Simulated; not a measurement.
# GeSiPH4F: results and run times by method

GeSiPH4F (SMILES F[SiH2][Ge-]=[PH2+]) has 8 atoms, and is taken here as neutral and with spin multiplicity 1. A run at the r²SCAN-D4/def2-SVP level (102 basis functions) took 1.8 s, on 2 threads of an Intel Xeon Platinum 8259CL (Cascade Lake). Every run below took under ten seconds.

Neighbour distances include: Ge–P 2.34 Å, Ge–Si 2.42 Å, Si–F 1.63 Å, P–H 1.39 Å. Single points, run with an electronic-structure code. Each run used 2 threads of an Intel Xeon Platinum 8259CL (Cascade Lake).
- r²SCAN-D4 (def2-SVP, 102 functions; no search from other starts): 1.8 s; energy −2809.47675 hartree, HOMO–LUMO gap 1.77 eV
- HF (STO-3G, 45 functions): 0.34 s; energy −2774.60599 hartree

No cost ratio is given, since the runs differ in settings.

The r²SCAN-D4/def2-SVP run was launched with `dft run input.yaml --threads 2 --pin off --max-ram 4350MiB --events-out events.jsonl --progress --plain --runs-dir runs`.

Times are wall-clock times, each measured once on a shared host, where other jobs can slow it. The times of the program are those of a development build of December 2026. Unless noted, its times include a search for a lower state from other starts. The results hold for the settings shown, and need not be converged.
